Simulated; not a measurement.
Timings for Si2HCl: PBE, CCSD(T) and more

Si2HCl (SMILES [SiH]#[Si]Cl) has 4 atoms, and is taken here as neutral and with spin multiplicity 1. A run at the CCSD(T)/def2-TZVPP level (140 basis functions) finished in 47 s, on 2 threads of an Arm Neoverse V2. Every run below took under a minute.

Neighbour distances: Si–Cl 2.15 Å, Si–Si 2.19 Å, Si–H 1.49 Å. The geometry need not be a minimum. Single points with forces, computed with an electronic-structure code. Settings: def2-TZVPP (140 functions). Hardware for each run: 2 threads of an Arm Neoverse V2.

Method     Energy (hartree)  Correlation energy (hartree)  HOMO–LUMO gap (eV)  Dipole (D)  Wall time  Notes
PBE-D4     −1039.25906       –                             –                   2.16        1.8 s
r²SCAN-D4  −1039.64368       –                             –                   2.37        3.9 s
PBE0-D4    −1039.33772       –                             2.29                2.46        2.3 s
ωB97M-V    −1039.66736       –                             –                   2.49        8.0 s
CCSD(T)    −1038.34291       −0.46446                      –                   –           47 s       15 frozen orbitals

At the same numerical settings on the same kind of machine, r²SCAN-D4 took about 2.2 times as long as PBE-D4, ωB97M-V about 4.6 times and CCSD(T) about 27 times.

The CCSD(T) run was launched with:
    dft run in.yaml --threads 2 --pin off --events-out ev --progress --plain --max-ram 3481MiB

Times are wall-clock times, each measured once on a shared host, where other jobs can slow it. The program was a development build of December 2026, and later builds may differ in speed. Unless noted, its times include a search for a lower state from other starts. The results hold for the settings shown, and need not be converged.
